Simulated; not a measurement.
# What PBE and MP2 cost for Ge3Si

Ge3Si has 4 atoms, and is taken here as neutral and with spin multiplicity 5, which need not be its ground state. A run at the MP2/def2-TZVP level (181 basis functions) finished in 10 s, on 4 threads of an Arm Neoverse V1, building on an earlier run. Every run below took under a minute.

Neighbour distances: Ge–Ge 2.54 Å, Ge–Si 2.45 Å. Single points, run with an electronic-structure code. Settings: unrestricted; no search from other starts. Each run used 4 threads of an Arm Neoverse V1.

| Method | Basis | Energy (hartree) | Correlation energy (hartree) | Wall time | Notes |
| --- | --- | --- | --- | --- | --- |
| PBE-D4 | def2-TZVP (181 functions) | −6519.36992 | – | 4.9 s | started from an earlier run |
| r²SCAN-D4 | def2-TZVP (181 functions) | −6520.38200 | – | 14 s | started from an earlier run |
| HF | 6-31G (94 functions) | −6513.89004 | – | 3.0 s |  |
| CAM-B3LYP-D4 | def2-TZVP (181 functions) | −6520.77484 | – | 18 s | started from an earlier run |
| PBE0-D4 | def2-TZVP (181 functions) | −6519.53517 | – | 16 s | started from an earlier run |
| ωB97M-V | def2-TZVP (181 functions) | −6520.05646 | – | 44 s | started from an earlier run |
| MP2 | def2-TZVP (181 functions) | −6515.71696 | −0.75658 | 10 s | 32 frozen orbitals; started from an earlier run |

No ratio to PBE-D4/def2-TZVP is drawn for the higher levels, because of a start from an earlier run. ⟨S²⟩ of the unrestricted determinant reaches 6.22, against 6.00 for a pure spin state.

The MP2/def2-TZVP run was launched with `dft run in.yaml --threads 4 --pin off --events-out ev --progress --plain --max-ram 4787MiB`.

Times are wall-clock times, each measured once on a host shared with other jobs, which makes it rough. The times of the program are those of a development build of December 2026. The results hold for the settings shown, and need not be converged.
